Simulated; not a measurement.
CH9BOSi2 at 11 levels of theory: results, times and hardware

CH9BOSi2 (SMILES BOC([SiH3])[SiH3]) has 14 atoms, and is taken here as neutral and with spin multiplicity 1. A run at the CCSD(T)/def2-TZVPP level (303 basis functions) took 17 min, on 4 threads of an Arm Neoverse V2.

Neighbour distances include: Si–C 1.89 Å, C–O 1.44 Å, B–O 1.34 Å, Si–H 1.48 to 1.49 Å. Single points, computed with an electronic-structure code. Hardware for each run: 4 threads of an Arm Neoverse V2.

Method     Basis                       Energy (hartree)  Correlation energy (hartree)  HOMO–LUMO gap (eV)  Dipole (D)  Wall time  Notes
LDA        def2-TZVPP (303 functions)  −719.07355        –                             5.29                –           1.8 s
revPBE-D4  def2-TZVPP (303 functions)  −722.51415        –                             5.46                –           3.2 s
B97M-V     def2-TZVPP (303 functions)  −722.49275        –                             5.96                –           13 s
r²SCAN-D4  def2-TZVPP (303 functions)  −722.51812        –                             5.99                1.24        7.0 s      also forces
HSE06-D4   def2-TZVPP (303 functions)  −722.22133        –                             6.82                –           5.0 s
LC-ωPBE    def2-TZVPP (303 functions)  −722.38281        –                             12.56               –           3.9 s
PBE0-D4    def2-TZVPP (303 functions)  −722.24370        –                             7.60                –           4.6 s
B2PLYP     def2-TZVPP (303 functions)  −722.29403        –                             –                   –           8.5 s      13 frozen orbitals
MP2        def2-QZVPP (581 functions)  −721.45478        −0.82128                      –                   –           35 s       13 frozen orbitals
RPA@PBE    def2-TZVPP (303 functions)  −721.90832        −1.37001                      –                   –           7.5 s      13 frozen orbitals
CCSD(T)    def2-TZVPP (303 functions)  −721.47155        −0.86314                      –                   –           17 min     13 frozen orbitals

With matching settings and hardware, B2PLYP/def2-TZVPP took about 4.7 times as long as LDA/def2-TZVPP, RPA@PBE/def2-TZVPP about 4.2 times and CCSD(T)/def2-TZVPP about 550 times. No ratio to LDA/def2-TZVPP is drawn for r²SCAN-D4/def2-TZVPP or MP2/def2-QZVPP, since the runs differ in settings.

The CCSD(T)/def2-TZVPP run was launched with:
    dft run in.yaml --threads 4 --pin off --events-out ev --progress --plain --max-ram 10444MiB

Times are wall-clock times, each measured once on a shared host, where other jobs can slow it. The program was a development build of December 2026, and later builds may differ in speed. Unless noted, its times include a search for a lower state from other starts. Results belong to these settings; their convergence is not shown here.
